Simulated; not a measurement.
C2H10B2N2 at 4 levels of theory: results, times and hardware

C2H10B2N2 (SMILES CB(C)NBN) has 16 atoms, and is taken here as neutral and with spin multiplicity 1. A run at the CCSD(T)/def2-SVP level (134 basis functions) finished in 18 s, on 4 threads of an Arm Neoverse V1. Every run below took under a minute.

Neighbour distances include: B–N 1.41 to 1.44 Å, B–C 1.58 to 1.59 Å, N–H 1.01 to 1.02 Å, C–H 1.10 to 1.11 Å. Single points, computed with an electronic-structure code. Each run used 4 threads of an Arm Neoverse V1.

Method   Basis                       Energy (hartree)  Correlation energy (hartree)  HOMO–LUMO gap (eV)  Dipole (D)  Wall time  Notes
PBE0     def2-SVPD (200 functions)   −241.12221        –                             7.84                2.18        4.2 s      also forces
MP2      def2-TZVPP (326 functions)  −241.04658        −0.97912                      –                   –           5.7 s      6 frozen orbitals
CCSD(T)  def2-SVP (134 functions)    −240.68946        −0.88896                      –                   –           18 s       6 frozen orbitals

No ratio to PBE0/def2-SVPD is drawn for MP2/def2-TZVPP or CCSD(T)/def2-SVP, since the runs differ in settings.

Another geometry was used too. Neighbour distances include: B–N 1.39 to 1.43 Å, B–C 1.59 Å, N–H 1.00 to 1.01 Å, C–H 1.09 Å. Single point, run with an electronic-structure code. Settings: def2-SVP (134 functions); no search from other starts. r²SCAN-D4 took 1.6 s on 4 threads of an Arm Neoverse V1. Result: energy −241.24929 hartree.

The CCSD(T)/def2-SVP run was launched with:
    dft run input.yaml --threads 4 --pin off --max-ram 7830MiB --events-out events.jsonl --progress --plain --runs-dir runs

Times are wall-clock times, each measured once on a host shared with other jobs, which makes it rough. The times of the program are those of a development build of December 2026. Unless noted, its times include a search for a lower state from other starts. The results hold for the settings shown, and need not be converged.
